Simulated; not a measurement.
# YbRu2Ge2 at 2 levels of theory: results, times and hardware

The system is a periodic cell of composition YbRu2Ge2. A run at the r²SCAN level (25 atoms, 3×3×3 k mesh) finished in 21 s, on 8 threads of an Intel Xeon Platinum 8375C (Ice Lake). Every run below took under a minute.

Cell: 25 atoms, space group I4/mmm, edges of 8.384 Å, angles of 106.7°, 110.9° and 110.9°, 18.12 Å³ per atom. Single point with forces, stress and fields on a grid, run with an electronic-structure code. Settings: plane waves to 420 eV with PAW; a 3×3×3 k mesh; no spin polarisation. PBE took 16 s on 8 threads of an Arm Neoverse V1. Result: no gap, pressure 0.0 GPa.

Another cell: 25 atoms, space group I4/mmm, edges of 8.319 Å, angles of 107°, 110.7° and 110.7°, 17.70 Å³ per atom. Single point with forces and stress, run with an electronic-structure code. Settings: plane waves to 500 eV with PAW; a 3×3×3 k mesh; no spin polarisation. r²SCAN took 21 s on 8 threads of an Intel Xeon Platinum 8375C (Ice Lake). Result: no gap, pressure 0.0 GPa, largest force 0.021 eV/Å.

The r²SCAN run was launched with `dft run input.yaml --threads 8 --pin off --max-ram 14336MiB --backend cpu --events-out ev --progress --plain --runs-dir out`.

Times are wall-clock times, each measured once on a host shared with other jobs, which makes it rough. The times of the program are those of a development build of December 2026. Results belong to these settings; their convergence is not shown here.
